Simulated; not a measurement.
# Timings for SiNSeF: HF and r²SCAN

SiNSeF (SMILES F[Se]N=[Si]) has 4 atoms, and is taken here as neutral and with spin multiplicity 1. A run at the r²SCAN-D4/def2-SVP level (78 basis functions) took 3.3 s, on 1 thread of an Intel Xeon at 2.5 GHz (Skylake/Cascade Lake). Every run below took under ten seconds.

Neighbour distances: Se–F 1.89 Å, N–Se 1.73 Å, Si–N 1.61 Å. Single points, computed with an electronic-structure code. Each one ran with 1 thread of an Intel Xeon at 2.5 GHz (Skylake/Cascade Lake).
- r²SCAN-D4 (def2-SVP, 78 functions; no search from other starts): 3.3 s; energy −2844.97525 hartree
- HF (STO-3G, 37 functions): 0.63 s; energy −2810.82967 hartree

No cost ratio is given, since the runs differ in settings.

The r²SCAN-D4/def2-SVP run was launched with `dft run input.yaml --threads 1 --pin off --max-ram 2610MiB --events-out events.jsonl --progress --plain --runs-dir runs`.

Each time is the wall time of a single run on a shared host, where other jobs can slow it. The program was a development build of December 2026, and later builds may differ in speed. Unless noted, its times include a search for a lower state from other starts. Results belong to these settings; their convergence is not shown here.
